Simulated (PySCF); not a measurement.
# C7H12 at 2 levels of theory: results, times and hardware

C7H12 (SMILES C=C(C=CC)CC) has 19 atoms, and is taken here as neutral and with spin multiplicity 1. A TDDFT calculation at the B3LYP/def2-SVPD level (236 basis functions) needed 85 s in PySCF, on 1 thread of an Intel Xeon at 2.5 GHz. Every run below took under five minutes.

Neighbour distances: C–C 1.34 to 1.53 Å, C–H 1.09 to 1.10 Å. TDDFT calculation with polarisability, run with PySCF 2.14.0 (with in-house routines). Settings: def2-SVPD (236 functions); density fitting; continuum solvent, benzene. B3LYP (6 singlets) took 85 s on 1 thread of an Intel Xeon at 2.5 GHz. Result: lowest singlet excitation 5.21 eV, HOMO–LUMO gap 5.33 eV.

The geometry is the same as above. NMR calculation, run with PySCF 2.14.0 (with in-house routines). Settings: pcSseg-1 (179 functions); density fitting; continuum solvent, chloroform. PBE0 took 66 s on 1 thread of an Intel Xeon at 2.5 GHz. Result: mean C shielding 95.8 ppm, mean H shielding 28.25 ppm, HOMO–LUMO gap 5.78 eV.

Each time is the wall time of a single run on a host shared with other jobs, which makes it rough. The results hold for the settings shown, and need not be converged.
